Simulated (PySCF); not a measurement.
# Timings for PbH5O: HF and TPSS

PbH5O has 7 atoms, and is taken here with a charge of −1 and with spin multiplicity 1. A run at the TPSS level (65 basis functions) took 3.2 s in PySCF, on 2 threads of an Arm Neoverse V1, building on an earlier run. Every run below took under ten seconds.

Neighbour distances: Pb–H 1.87 Å, O–H 0.97 Å. No bond of normal length joins PbH3 and H2O, which come within 3.16 Å. Single points with forces, computed with PySCF 2.14.0. Settings: Pb def2-SVP with ECP60, H def2-SVP, O def2-SVP (65 functions); density fitting; started from an earlier run. Each run used 2 threads of an Arm Neoverse V1.

| Method | Energy (hartree) | HOMO–LUMO gap (eV) | Wall time |
| --- | --- | --- | --- |
| TPSS | −270.97807 | 4.73 | 3.2 s |
| HF | −269.49802 | 10.57 | 0.60 s |

No cost ratio is given, because of a start from an earlier run.

The TPSS run was launched with `OMP_NUM_THREADS=2 python run.py`.

Times are wall-clock times, each measured once on a shared host, where other jobs can slow it. Results belong to these settings; their convergence is not shown here.
